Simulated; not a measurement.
What PBE and HSE06 cost for BiF5

The system is a crystal of composition BiF5. A run at the HSE06 level (6 atoms, 4×4×4 k mesh) took 23 s, on one NVIDIA H100 GPU and 2 threads of an AMD EPYC 7R13 (Zen 3). Every run below took under ten minutes.

Cell: 6 atoms, space group I4/m, edges of 4.930 Å, angles of 100.8°, 100.8° and 128.8°, 14.03 Å³ per atom. Single points with forces, stress and bands on a path, run with an electronic-structure code. Settings: no spin polarisation.

Method  Basis        k mesh  Gap (eV)  Pressure (GPa)  Largest force (eV/Å)  Wall time  Hardware                                            Notes
PBE     PAW, 420 eV  8×8×8   2.23      6.8             0.466                 6.1 s      2 threads, AMD EPYC 7R13 (Zen 3)                    also fields on a grid
r²SCAN  PAW, 500 eV  8×8×8   2.76      1.1             0.019                 11 s       2 threads, AMD EPYC 7R13 (Zen 3)
HF      PAW, 420 eV  4×4×4   12.77     −8.6            1.959                 31 s       1 × NVIDIA H100 + 2 threads, AMD EPYC 7R13 (Zen 3)  also fields on a grid
HSE06   PAW, 420 eV  4×4×4   4.11      0.1             0.462                 23 s       1 × NVIDIA H100 + 2 threads, AMD EPYC 7R13 (Zen 3)  also fields on a grid
PBE0    PAW, 420 eV  4×4×4   4.88      0.1             0.467                 21 s       1 × NVIDIA H100 + 2 threads, AMD EPYC 7R13 (Zen 3)  also fields on a grid

No ratio to PBE is drawn for r²SCAN, HSE06 or PBE0, since the runs differ in hardware or settings. A busy host probably lengthened the runs of PBE, r²SCAN and PBE0.

Starting cell: 6 atoms, space group I4/m, edges of 5.330 Å, angles of 99.6°, 99.6° and 131.8°, 17.18 Å³ per atom. Relaxations of cell and atoms, computed with an electronic-structure code. Settings: an 8×8×8 k mesh; no spin polarisation.

Method  Basis        Relaxed volume (Å³/atom)  Gap (eV)  Wall time  Hardware
PBE     PAW, 420 eV  18.92                     2.18      5.5 min    1 thread, Intel Xeon at 2.5 GHz (Skylake/Cascade Lake)
r²SCAN  PAW, 500 eV  14.91                     2.83      3.9 min    1 thread, Arm Neoverse V1

No cost ratio is given, since the runs differ in hardware and settings.

The r²SCAN (relaxation) run was launched with:
    dft run input.yaml --threads 1 --pin off --max-ram 2560MiB --backend cpu --events-out ev --progress --plain --runs-dir out

Times are wall-clock times, each measured once on a host shared with other jobs, which makes it rough. Other jobs may have used the GPU too. The program was a development build of December 2026, and later builds may differ in speed. Gaps are read on the k mesh, which can miss the band edges. Results belong to these settings; their convergence is not shown here.
